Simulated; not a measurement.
# The cost of calculations on C2H7BOSi

C2H7BOSi (SMILES B1OCC[SiH2]1) has 12 atoms, and is taken here as neutral and with spin multiplicity 1. A run at the CCSD(T)/def2-SVP level (109 basis functions) finished in 11 s, on 2 threads of an Intel Xeon at 2.7 GHz. Every run below took under a minute.

Neighbour distances include: Si–C 1.92 Å, B–Si 2.03 Å, C–O 1.45 Å, B–O 1.36 Å. Single points, run with an electronic-structure code. Each run used 2 threads of an Intel Xeon at 2.7 GHz.
- MP2 (def2-TZVPP, 264 functions; 9 frozen orbitals): 8.4 s; energy −469.18378 hartree, correlation energy −0.79563 hartree
- CCSD(T) (def2-SVP, 109 functions; 9 frozen orbitals): 11 s; energy −468.80403 hartree, correlation energy −0.72161 hartree

No cost ratio is given, since the runs differ in settings.

Another geometry was used too. Neighbour distances include: Si–C 1.93 Å, B–Si 1.97 Å, C–O 1.42 Å, B–O 1.33 Å. Single point, computed with an electronic-structure code. Settings: def2-SVP (109 functions); no search from other starts. r²SCAN-D4 took 1.8 s on 2 threads of an Intel Xeon at 2.7 GHz. Result: energy −469.64824 hartree.

The CCSD(T)/def2-SVP run was launched with `dft run input.yaml --threads 2 --pin off --max-ram 4350MiB --events-out events.jsonl --progress --plain --runs-dir runs`.

Each time is the wall time of a single run on a host shared with other jobs, which makes it rough. The times of the program are those of a development build of December 2026. Unless noted, its times include a search for a lower state from other starts. Results belong to these settings; their convergence is not shown here.
